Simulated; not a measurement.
CH2AlGaSi: results and run times by method

CH2AlGaSi has 6 atoms, and is taken here as neutral and with spin multiplicity 3, which need not be its ground state. A run at the r²SCAN-D4/def2-SVP level (92 basis functions) took 5.4 s, on 2 threads of an Arm Neoverse V1. Every run below took under ten seconds.

Neighbour distances include: Ga–Si 2.88 Å, Ga–C 2.14 Å, Al–Si 2.54 Å, Si–C 1.86 Å. Single points, computed with an electronic-structure code. Settings: unrestricted. Each one ran with 2 threads of an Arm Neoverse V1.

Method     Basis                    Energy (hartree)  Wall time  Notes
r²SCAN-D4  def2-SVP (92 functions)  −2495.41334       5.4 s      no search from other starts
HF         STO-3G (43 functions)    −2464.01534       9.3 s

No cost ratio is given, since the runs differ in settings. ⟨S²⟩ of the unrestricted determinant reaches 2.92, against 2.00 for a pure spin state.

The r²SCAN-D4/def2-SVP run was launched with:
    dft run input.yaml --threads 2 --pin off --max-ram 4350MiB --events-out events.jsonl --progress --plain --runs-dir runs

Each time is the wall time of a single run on a shared host, where other jobs can slow it. The program was a development build of December 2026, and later builds may differ in speed. Unless noted, its times include a search for a lower state from other starts. The results hold for the settings shown, and need not be converged.
